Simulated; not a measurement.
# Sr2CaI6: results and run times by method

The system is a crystal of composition Sr2CaI6. A relaxation of cell and atoms at the r²SCAN+rVV10 level (9 atoms, 6×6×6 k mesh) needed 3.4 min, on 4 threads of an AMD EPYC 7B13 (Zen 3). Every run below took under five minutes.

Starting cell: 9 atoms, space group I-42m, edges of 12.335 Å, angles of 151.6°, 151.6° and 40.6°, 47.03 Å³ per atom. Relaxation of cell and atoms, computed with an electronic-structure code. Settings: plane waves to 500 eV with PAW; a 6×6×6 k mesh; no spin polarisation. r²SCAN+rVV10 took 3.4 min on 4 threads of an AMD EPYC 7B13 (Zen 3). Result: relaxed volume 47.98 Å³/atom, gap 3.49 eV.

Starting cell: 9 atoms, space group I-42m, edges of 11.720 Å, angles of 149.5°, 149.5° and 43.7°, 45.97 Å³ per atom. Relaxation of cell and atoms, run with an electronic-structure code. Settings: plane waves to 420 eV with PAW; a 6×6×6 k mesh; no spin polarisation. PBEsol took 4.7 min on 4 threads of an AMD EPYC 7B13 (Zen 3). Result: relaxed volume 47.03 Å³/atom, gap 2.96 eV.

The r²SCAN+rVV10 run was launched with `dft run input.yaml --threads 4 --pin off --max-ram 4608MiB --backend cpu --events-out ev --progress --plain --runs-dir out`.

Times are wall-clock times, each measured once on a shared host, where other jobs can slow it. The program was a development build of December 2026, and later builds may differ in speed. Gaps are read on the k mesh, which can miss the band edges. The results hold for the settings shown, and need not be converged.
